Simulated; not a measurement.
# How long does r²SCAN take for Si2NH7S?

Si2NH7S has 11 atoms, and is taken here as neutral and with spin multiplicity 1. A run at the r²SCAN-D4/def2-SVP level (103 basis functions) finished in 1.6 s, on 2 threads of an Intel Xeon Platinum 8488C (Sapphire Rapids).

Neighbour distances: Si–S 1.98 Å, Si–N 1.71 to 1.75 Å, Si–H 1.45 to 1.46 Å, N–H 1.01 Å. No bond of normal length joins Si2NH5S, H and H, which come within 0.78 Å. Single points, computed with an electronic-structure code. Each one ran with 2 threads of an Intel Xeon Platinum 8488C (Sapphire Rapids).
- r²SCAN-D4 (def2-SVP, 103 functions; no search from other starts): 1.6 s; energy −1035.70447 hartree, HOMO–LUMO gap 3.95 eV
- HF (STO-3G, 39 functions): 0.32 s; energy −1022.14612 hartree

No ratio is drawn from the two times, since the runs differ in settings.

The r²SCAN-D4/def2-SVP run was launched with `dft run input.yaml --threads 2 --pin off --max-ram 4350MiB --events-out events.jsonl --progress --plain --runs-dir runs`.

Each time is the wall time of a single run on a host shared with other jobs, which makes it rough. The times of the program are those of a development build of December 2026. Unless noted, its times include a search for a lower state from other starts. Results belong to these settings; their convergence is not shown here.
